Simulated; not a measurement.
# InH2Br: results and run times by method

InH2Br has 4 atoms, and is taken here as neutral and with spin multiplicity 3, which need not be its ground state. A run at the CCSD(T)/def2-TZVP level (110 basis functions) needed 41 s, on 2 threads of an Arm Neoverse V2. Every run below took under a minute.

Neighbour distances: In–Br 2.49 Å, In–H 1.70 Å. Single points, computed with an electronic-structure code. Settings: def2-TZVP (110 functions); unrestricted; no search from other starts; core potential. Each run used 4 threads of an Arm Neoverse V2.
- PBE-D4 (started from an earlier run): 1.1 s; energy −2764.98050 hartree
- r²SCAN-D4 (started from an earlier run): 2.6 s; energy −2765.42160 hartree
- PBE0-D4: 2.0 s; energy −2765.06032 hartree

No ratio to PBE-D4 is drawn for r²SCAN-D4 or PBE0-D4, because of different settings or a start from an earlier run.

Another geometry was used too. Neighbour distances: In–Br 2.53 Å, In–H 1.91 Å. Single point, run with an electronic-structure code. Settings: def2-TZVP (110 functions); unrestricted; core potential. CCSD(T) (13 frozen orbitals) took 41 s on 2 threads of an Arm Neoverse V2. Result: energy −2763.30870 hartree, correlation energy −0.56986 hartree.

The CCSD(T) run was launched with `dft run input.yaml --threads 2 --pin off --max-ram 5220MiB --events-out events.jsonl --progress --plain --runs-dir runs`.

Times are wall-clock times, each measured once on a host shared with other jobs, which makes it rough. The program was a development build of December 2026, and later builds may differ in speed. Unless noted, its times include a search for a lower state from other starts. Results belong to these settings; their convergence is not shown here.
